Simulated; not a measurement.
# The cost of calculations on C4H12NNb

C4H12NNb has 18 atoms, and is taken here with a charge of −1 and with spin multiplicity 2. A run at the PBE0-D4/def2-TZVPD level (333 basis functions) finished in 72 s, on 4 threads of an Intel Xeon Platinum 8259CL (Cascade Lake).

Neighbour distances: Nb–N 1.76 Å, Nb–C 2.17 Å, C–N 1.42 Å, C–H 1.11 to 1.12 Å. Single points, computed with an electronic-structure code. Settings: def2-TZVPD (333 functions); unrestricted; no search from other starts; core potential. Each one ran with 4 threads of an Intel Xeon Platinum 8259CL (Cascade Lake).
- PBE-D4 (started from an earlier run): 28 s; energy −271.20910 hartree
- PBE0-D4: 72 s; energy −271.19437 hartree

No cost ratio is given, since the runs differ in settings. The highest filled level lies above zero in at least one run, where the extra charge is then held only by the finite basis.

The PBE0-D4 run was launched with `dft run in.yaml --threads 4 --pin off --events-out ev --progress --plain --max-ram 4787MiB`.

Each time is the wall time of a single run on a host shared with other jobs, which makes it rough. The times of the program are those of a development build of December 2026. Results belong to these settings; their convergence is not shown here.
